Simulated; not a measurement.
# The cost of calculations on SrS2

SrS2 has 3 atoms, and is taken here as neutral and with spin multiplicity 5, which need not be its ground state. A run at the CCSD(T)/def2-TZVPP level (124 basis functions) took 10 s, on 4 threads of an Arm Neoverse V2, building on an earlier run.

Neighbour distances: Sr–S 2.92 Å, S–S 2.34 Å. Single points, run with an electronic-structure code. Settings: unrestricted; no search from other starts; core potential; started from an earlier run. Each one ran with 4 threads of an Arm Neoverse V2.

| Method | Basis | Energy (hartree) | Correlation energy (hartree) | Wall time | Notes |
| --- | --- | --- | --- | --- | --- |
| LDA | def2-TZVP (107 functions) | −824.21659 | – | 0.55 s |  |
| PBE-D4 | def2-TZVP (107 functions) | −826.72522 | – | 1.2 s |  |
| r²SCAN-D4 | def2-TZVP (107 functions) | −827.01907 | – | 3.3 s |  |
| HF | def2-TZVP (107 functions) | −825.40901 | – | 1.6 s |  |
| B3LYP-D4 | def2-TZVP (107 functions) | −827.10588 | – | 1.7 s |  |
| LC-ωPBE | def2-TZVP (107 functions) | −826.81801 | – | 4.4 s |  |
| r²SCANh-D4 | def2-TZVP (107 functions) | −827.00400 | – | 3.6 s |  |
| MP2 | def2-TZVP (107 functions) | −825.85341 | −0.44439 | 1.1 s | 10 frozen orbitals |
| RPA@PBE | def2-TZVP (107 functions) | −826.16065 | −0.81395 | 1.7 s | 10 frozen orbitals |
| CCSD(T) | def2-TZVPP (124 functions) | −825.98261 | −0.57306 | 10 s | 10 frozen orbitals |

No ratio to PBE-D4/def2-TZVP is drawn for the higher levels, because of different settings or a start from an earlier run. The T1 diagnostic reaches 0.079, so coupled cluster is less dependable here than usual.

The CCSD(T)/def2-TZVPP run was launched with `dft run in.yaml --threads 4 --pin off --events-out ev --progress --plain --max-ram 3916MiB`.

Times are wall-clock times, each measured once on a host shared with other jobs, which makes it rough. The program was a development build of December 2026, and later builds may differ in speed. Results belong to these settings; their convergence is not shown here.
